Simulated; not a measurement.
# How long does PBE0 take for BSn29H48?

BSn29H48 has 78 atoms, and is taken here with a charge of −1 and with spin multiplicity 1. A run at the PBE0-D4/def2-SVP level (1008 basis functions) needed 11 s, on one NVIDIA H100 GPU and 11 threads of an AMD EPYC 7R13 (Zen 3). Every run below took under a minute.

Neighbour distances: Sn–Sn 2.79 to 3.31 Å, B–Sn 2.26 to 2.31 Å, Sn–H 1.72 to 1.73 Å. Single points, run with an electronic-structure code. Settings: def2-SVP (1008 functions); no search from other starts; density fitting; core potential. Each one ran with one NVIDIA H100 GPU and 11 threads of an AMD EPYC 7R13 (Zen 3).

| Method | Energy (hartree) | HOMO–LUMO gap (eV) | Wall time | Notes |
| --- | --- | --- | --- | --- |
| PBE-D4 | −6268.69873 | 1.65 | 6.0 s | started from an earlier run |
| BHLYP-D4 | −6266.93086 | 4.36 | 11 s | started from an earlier run |
| PBE0-D4 | −6269.08449 | 3.01 | 11 s |  |

No ratio to PBE-D4 is drawn for BHLYP-D4 or PBE0-D4, because of different settings or a start from an earlier run.

The PBE0-D4 run was launched with `dft run in.yaml --threads 11 --pin off --events-out ev --progress --plain --max-ram 110592MiB --backend cuda --devices 0, --max-vram 75GiB`.

Each time is the wall time of a single run on a host shared with other jobs, which makes it rough. The program was a development build of December 2026, and later builds may differ in speed. Results belong to these settings; their convergence is not shown here.
